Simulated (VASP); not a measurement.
# Timings for YbSc: PBE and r²SCAN

The system is a periodic cell of composition YbSc. A run at the r²SCAN level (2 atoms, 2×2×2 shifted k mesh) finished in 7.5 min in VASP, with 1 MPI rank on an Intel Xeon Platinum 8488C (Sapphire Rapids). Every run below took under ten minutes.

Cell: 2 atoms, space group P1, edges of 5.048, 5.206 and 5.233 Å, angles of 58.9°, 57.9° and 58.1°, 46.72 Å³ per atom. Single points with forces, stress and populations, run with VASP 6.6.1. Settings: a 2×2×2 shifted k mesh; spin-polarised.
- PBE (plane waves to 600 eV with PAW (Sc_sv, Yb); also fields on a grid): 87 s with 1 MPI rank on an Intel Xeon; no gap, pressure 0.7 GPa, largest force 0.787 eV/Å, net moment 1.27 μB
- r²SCAN (plane waves to 800 eV with PAW (Sc_sv, Yb)): 7.5 min with 1 MPI rank on an Intel Xeon Platinum 8488C (Sapphire Rapids); no gap, pressure 1.2 GPa, largest force 0.777 eV/Å, net moment 1.62 μB

No ratio is drawn from the two times, since the runs differ in hardware and settings. The forces show that the atoms are well away from equilibrium. The time of r²SCAN includes a first step with PBE, which took 90 s.

Each step of the r²SCAN run was launched with `mpirun -np 1 vasp_std > vasp.out`.

Each time is the wall time of a single run on a host shared with other jobs, which makes it rough. The 2×2×2 mesh is coarse, and a denser one would cost more. The results hold for the settings shown, and need not be converged.
